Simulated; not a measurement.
C3H3BFNS at 3 levels of theory: results, times and hardware

C3H3BFNS (SMILES Bc1scnc1F) has 10 atoms, and is taken here as neutral and with spin multiplicity 1. A run at the CCSD(T)/def2-SVP level (117 basis functions) finished in 12 s, on 2 threads of an Intel Xeon 6975P-C (Granite Rapids).

Neighbour distances include: C–S 1.72 to 1.75 Å, C–F 1.32 Å, C–N 1.31 to 1.34 Å, C–C 1.40 Å. Single points, computed with an electronic-structure code. Hardware for each run: 2 threads of an Intel Xeon 6975P-C (Granite Rapids).

Method   Basis                       Energy (hartree)  Correlation energy (hartree)  Wall time  Notes
MP2      def2-TZVPP (270 functions)  −692.73043        −1.17769                      8.7 s      11 frozen orbitals
CCSD(T)  def2-SVP (117 functions)    −692.07826        −1.01189                      12 s       11 frozen orbitals

No cost ratio is given, since the runs differ in settings.

Another geometry was used too. Neighbour distances include: C–S 1.72 to 1.74 Å, C–F 1.32 Å, C–N 1.29 to 1.34 Å, C–C 1.38 Å. Single point, run with an electronic-structure code. Settings: def2-SVP (117 functions); no search from other starts. r²SCAN-D4 took 1.8 s on 2 threads of an Intel Xeon 6975P-C (Granite Rapids). Result: energy −693.20915 hartree, HOMO–LUMO gap 3.80 eV.

The CCSD(T)/def2-SVP run was launched with:
    dft run input.yaml --threads 2 --pin off --max-ram 5220MiB --events-out events.jsonl --progress --plain --runs-dir runs

Times are wall-clock times, each measured once on a shared host, where other jobs can slow it. The program was a development build of December 2026, and later builds may differ in speed. Unless noted, its times include a search for a lower state from other starts. Results belong to these settings; their convergence is not shown here.
